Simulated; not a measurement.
# What PBE and CCSD(T) cost for C2Cl4

C2Cl4 has 6 atoms, and is taken here with a charge of +1 and with spin multiplicity 2. A run at the CCSD(T)/def2-TZVPP level (230 basis functions) finished in 12 s, on one NVIDIA H100 GPU and 2 threads of an AMD EPYC 7R13 (Zen 3).

Neighbour distances: C–Cl 1.70 Å, C–C 1.34 Å. Single points, run with an electronic-structure code. Settings: unrestricted.

| Method | Basis | Energy (hartree) | Correlation energy (hartree) | Wall time | Hardware | Notes |
| --- | --- | --- | --- | --- | --- | --- |
| PBE-D4 | def2-TZVPP (230 functions) | −1915.90795 | – | 18 s | 2 threads, AMD EPYC 7R13 (Zen 3) |  |
| r²SCAN-D4 | def2-TZVPP (230 functions) | −1916.56704 | – | 25 s | 2 threads, AMD EPYC 7R13 (Zen 3) |  |
| B3LYP-D4 | def2-TZVPP (230 functions) | −1916.78848 | – | 12 s | 2 threads, AMD EPYC 7R13 (Zen 3) |  |
| PBE0-D4 | def2-TZVPP (230 functions) | −1916.03777 | – | 12 s | 2 threads, AMD EPYC 7R13 (Zen 3) |  |
| ωB97M-V | def2-TZVPP (230 functions) | −1916.60987 | – | 25 s | 2 threads, AMD EPYC 7R13 (Zen 3) |  |
| B2PLYP | def2-TZVPP (230 functions) | −1916.13555 | – | 12 s | 2 threads, AMD EPYC 7R13 (Zen 3) | 22 frozen orbitals |
| MP2 | def2-QZVPP (394 functions) | −1914.62525 | −1.13701 | 7.0 s | 1 × NVIDIA H100 + 2 threads, AMD EPYC 7R13 (Zen 3) | 22 frozen orbitals |
| CCSD(T) | def2-TZVPP (230 functions) | −1914.59212 | −1.15807 | 12 s | 1 × NVIDIA H100 + 2 threads, AMD EPYC 7R13 (Zen 3) | 22 frozen orbitals |

No ratio to PBE-D4/def2-TZVPP is drawn for the higher levels, because of different hardware or settings or searches for a lower state.

The CCSD(T)/def2-TZVPP run was launched with `dft run in.yaml --threads 2 --pin off --events-out ev --progress --plain --max-ram 32768MiB --backend cuda --devices 0, --max-vram 18GiB`.

Times are wall-clock times, each measured once on a host shared with other jobs, which makes it rough. Other jobs may have used the GPU too. The program was a development build of December 2026, and later builds may differ in speed. Unless noted, its times include a search for a lower state from other starts. The results hold for the settings shown, and need not be converged.
